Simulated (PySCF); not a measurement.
# What PBE and B3LYP cost for C13H10N2

C13H10N2 (SMILES Nc1c2ccccc2nc2ccccc12) has 25 atoms, and is taken here as neutral and with spin multiplicity 1. An NMR calculation at the B3LYP/pcSseg-1 level (305 basis functions) took 4.3 min in PySCF, on 1 thread of an Intel Xeon Platinum 8259CL (Cascade Lake). Every run below took under ten minutes.

Neighbour distances: C–N 1.33 to 1.36 Å, C–C 1.36 to 1.43 Å, N–H 1.00 to 1.01 Å, C–H 1.08 Å. NMR calculations, computed with PySCF 2.14.0 (with in-house routines). Settings: pcSseg-1 (305 functions); density fitting. Each one ran with 1 thread of an Intel Xeon Platinum 8259CL (Cascade Lake).

| Method | Mean C shielding (ppm) | Mean H shielding (ppm) | HOMO–LUMO gap (eV) | Wall time | Notes |
| --- | --- | --- | --- | --- | --- |
| PBE | 51.4 | 24.15 | 2.29 | 7.8 min |  |
| B3LYP | 47.4 | 24.36 | 3.49 | 4.3 min |  |
| PBE0 | 53.2 | 24.11 | 3.81 | 6.3 min | also fields on a grid |

No ratio to PBE is drawn for B3LYP or PBE0, because of different settings or possibly different loads on the hosts. A busy host probably lengthened the runs of PBE, B3LYP and PBE0.

Each time is the wall time of a single run on a shared host, where other jobs can slow it. The results hold for the settings shown, and need not be converged.
